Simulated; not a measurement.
# How long does r²SCAN take for C4H4FN3?

C4H4FN3 (SMILES C=Cn1ncnc1F) has 12 atoms, and is taken here as neutral and with spin multiplicity 1. A run at the r²SCAN-D4/def2-SVP level (132 basis functions) finished in 1.6 s, on 4 threads of an Arm Neoverse V1.

Neighbour distances include: C–F 1.31 Å, N–N 1.35 Å, C–N 1.30 to 1.39 Å, C–C 1.32 Å. Single points, computed with an electronic-structure code. Hardware for each run: 4 threads of an Arm Neoverse V1.
- r²SCAN-D4 (def2-SVP, 132 functions; no search from other starts): 1.6 s; energy −418.35249 hartree
- HF (STO-3G, 44 functions): 0.16 s; energy −411.13372 hartree

No cost ratio is given, since the runs differ in settings.

The r²SCAN-D4/def2-SVP run was launched with `dft run input.yaml --threads 4 --pin off --max-ram 7830MiB --events-out events.jsonl --progress --plain --runs-dir runs`.

Times are wall-clock times, each measured once on a shared host, where other jobs can slow it. The program was a development build of December 2026, and later builds may differ in speed. Unless noted, its times include a search for a lower state from other starts. Results belong to these settings; their convergence is not shown here.
